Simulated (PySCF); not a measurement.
# CH7GaOSi2 at 2 levels of theory: results, times and hardware

CH7GaOSi2 (SMILES [SiH3]C[SiH2][O+]=[Ga]) has 12 atoms, and is taken here with a charge of +1 and with spin multiplicity 2. A run at the PBE0-D3(BJ)/def2-TZVP level (226 basis functions) finished in 56 s in PySCF, on 1 thread of an Arm Neoverse N1. Every run below took under a minute.

Neighbour distances include: Ga–O 1.98 Å, Si–O 1.57 Å, Si–C 1.92 to 2.01 Å, Si–H 1.46 to 1.48 Å. Single points, computed with PySCF 2.14.0 (with in-house routines). Settings: unrestricted; density fitting. Hardware for each run: 1 thread of an Arm Neoverse N1.

| Method | Basis | Energy (hartree) | Wall time |
| --- | --- | --- | --- |
| B3LYP-D3(BJ) | cc-pVDZ (126 functions) | −2621.20644 | 23 s |
| PBE0-D3(BJ) | def2-TZVP (226 functions) | −2620.57690 | 56 s |

No ratio is drawn from the two times, since the runs differ in settings.

Times are wall-clock times, each measured once on a shared host, where other jobs can slow it. Results belong to these settings; their convergence is not shown here.
